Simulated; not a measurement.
C4H2ClFO: results and run times by method

C4H2ClFO (SMILES O=C1C(Cl)=CC1F) has 9 atoms, and is taken here as neutral and with spin multiplicity 1. A run at the CCSD(T)/def2-SVP level (112 basis functions) took 16 s, on 2 threads of an Intel Xeon at 2.7 GHz. Every run below took under a minute.

Neighbour distances include: C–Cl 1.71 Å, C–F 1.38 Å, C–O 1.20 Å, C–C 1.37 to 1.58 Å. Single points, computed with an electronic-structure code. Each one ran with 2 threads of an Intel Xeon at 2.7 GHz.

Method   Basis                       Energy (hartree)  Correlation energy (hartree)  Wall time  Notes
MP2      def2-TZVPP (256 functions)  −787.78766        −1.27998                      9.6 s      11 frozen orbitals
CCSD(T)  def2-SVP (112 functions)    −787.03412        −1.07823                      16 s       11 frozen orbitals

No ratio is drawn from the two times, since the runs differ in settings.

Another geometry was used too. Neighbour distances include: C–Cl 1.69 Å, C–F 1.37 Å, C–O 1.19 Å, C–C 1.35 to 1.56 Å. Single point, computed with an electronic-structure code. Settings: def2-SVP (112 functions); no search from other starts. r²SCAN-D4 took 1.7 s on 2 threads of an Intel Xeon at 2.7 GHz. Result: energy −788.23704 hartree.

The CCSD(T)/def2-SVP run was launched with:
    dft run input.yaml --threads 2 --pin off --max-ram 4350MiB --events-out events.jsonl --progress --plain --runs-dir runs

Times are wall-clock times, each measured once on a host shared with other jobs, which makes it rough. The program was a development build of December 2026, and later builds may differ in speed. Unless noted, its times include a search for a lower state from other starts. Results belong to these settings; their convergence is not shown here.
